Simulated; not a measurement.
# C3H2FNS: results and run times by method

C3H2FNS (SMILES Fc1cncs1) has 8 atoms, and is taken here as neutral and with spin multiplicity 1. A run at the CCSD(T)/def2-SVP level (98 basis functions) needed 3.9 s, on 2 threads of an Arm Neoverse V2. Every run below took under ten seconds.

Neighbour distances include: C–S 1.75 to 1.76 Å, C–F 1.33 Å, C–N 1.31 to 1.37 Å, C–C 1.38 Å. Single points, computed with an electronic-structure code. Each one ran with 2 threads of an Arm Neoverse V2.

| Method | Basis | Energy (hartree) | Correlation energy (hartree) | Wall time | Notes |
| --- | --- | --- | --- | --- | --- |
| MP2 | def2-TZVPP (225 functions) | −667.34745 | −1.08775 | 5.1 s | 10 frozen orbitals |
| CCSD(T) | def2-SVP (98 functions) | −666.72416 | −0.92513 | 3.9 s | 10 frozen orbitals |

No cost ratio is given, since the runs differ in settings.

Another geometry was used too. Neighbour distances include: C–S 1.73 to 1.74 Å, C–F 1.33 Å, C–N 1.28 to 1.35 Å, C–C 1.36 Å. Single point, run with an electronic-structure code. Settings: def2-SVP (98 functions); no search from other starts. r²SCAN-D4 took 1.7 s on 2 threads of an Arm Neoverse V2. Result: energy −667.78610 hartree, HOMO–LUMO gap 4.81 eV.

The CCSD(T)/def2-SVP run was launched with `dft run input.yaml --threads 2 --pin off --max-ram 5220MiB --events-out events.jsonl --progress --plain --runs-dir runs`.

Each time is the wall time of a single run on a host shared with other jobs, which makes it rough. The program was a development build of December 2026, and later builds may differ in speed. Unless noted, its times include a search for a lower state from other starts. The results hold for the settings shown, and need not be converged.
